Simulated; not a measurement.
# What PBEsol and HSE06 cost for HgCd15Se16

The system is a periodic cell of composition HgCd15Se16. A run at the HSE06 level (64 atoms, 1×1×1 k mesh) needed 76 s, on one NVIDIA GB300 GPU and 8 threads of an Arm Neoverse V2. Every run below took under five minutes.

Cell: 64 atoms, edges of 12.172 Å, angles of 90°, 28.18 Å³ per atom. Single point with forces, populations and analysis of states, run with an electronic-structure code. Settings: plane waves to 420 eV with PAW; a 1×1×1 k mesh; no spin polarisation. HSE06 took 76 s on one NVIDIA GB300 GPU and 8 threads of an Arm Neoverse V2. Result: gap 1.44 eV, largest force 0.095 eV/Å.

Starting cell: 64 atoms, space group P1, edges of 12.167 Å, angles of 90°, 28.14 Å³ per atom. Relaxation of the atoms and part of the cell, run with an electronic-structure code. Further output: populations. Settings: plane waves to 420 eV with PAW; a 1×1×1 shifted k mesh; no spin polarisation; symmetry off. PBEsol took 10 s on one NVIDIA GB300 GPU and 8 threads of an Arm Neoverse V2. Result: relaxed volume 28.18 Å³/atom, gap 1.54 eV.

The HSE06 run was launched with `dft run in.yaml --threads 8 --pin off --max-ram 118750MiB --runs-dir r --events-out ev --progress --plain --backend cuda --devices 0,`.

Each time is the wall time of a single run on a host shared with other jobs, which makes it rough. Other jobs may have used the GPU too. The program was a development build of December 2026, and later builds may differ in speed. Gaps are read on the k mesh, which can miss the band edges. The results hold for the settings shown, and need not be converged.
